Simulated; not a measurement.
# How long does PBE0 take for InAlSiH4?

InAlSiH4 (SMILES [AlH2][SiH2][In]) has 7 atoms, and is taken here as neutral and with spin multiplicity 3, which need not be its ground state. A run at the PBE0/def2-TZVPD level (178 basis functions) finished in 32 s, on 1 thread of an Intel Xeon 6975P-C (Granite Rapids). Every run below took under a minute.

Neighbour distances: In–Si 2.80 Å, Al–Si 2.41 Å, Si–H 1.51 Å, Al–H 1.59 Å. Single point, computed with an electronic-structure code. Settings: def2-TZVPD (178 functions); unrestricted; core potential. PBE0 took 32 s on 1 thread of an Intel Xeon 6975P-C (Granite Rapids). Result: energy −724.16505 hartree.

Another geometry was used too. Neighbour distances: In–Si 2.77 Å, Al–Si 2.41 Å, Si–H 1.51 Å, Al–H 1.60 Å. Single point, computed with an electronic-structure code. Settings: def2-SVP (82 functions); unrestricted; no search from other starts; core potential. r²SCAN-D4 took 3.3 s on 1 thread of an Intel Xeon 6975P-C (Granite Rapids). Result: energy −724.22913 hartree.

The PBE0/def2-TZVPD run was launched with `dft run input.yaml --threads 1 --pin off --max-ram 2610MiB --events-out events.jsonl --progress --plain --runs-dir runs`.

Each time is the wall time of a single run on a host shared with other jobs, which makes it rough. The times of the program are those of a development build of December 2026. Unless noted, its times include a search for a lower state from other starts. Results belong to these settings; their convergence is not shown here.
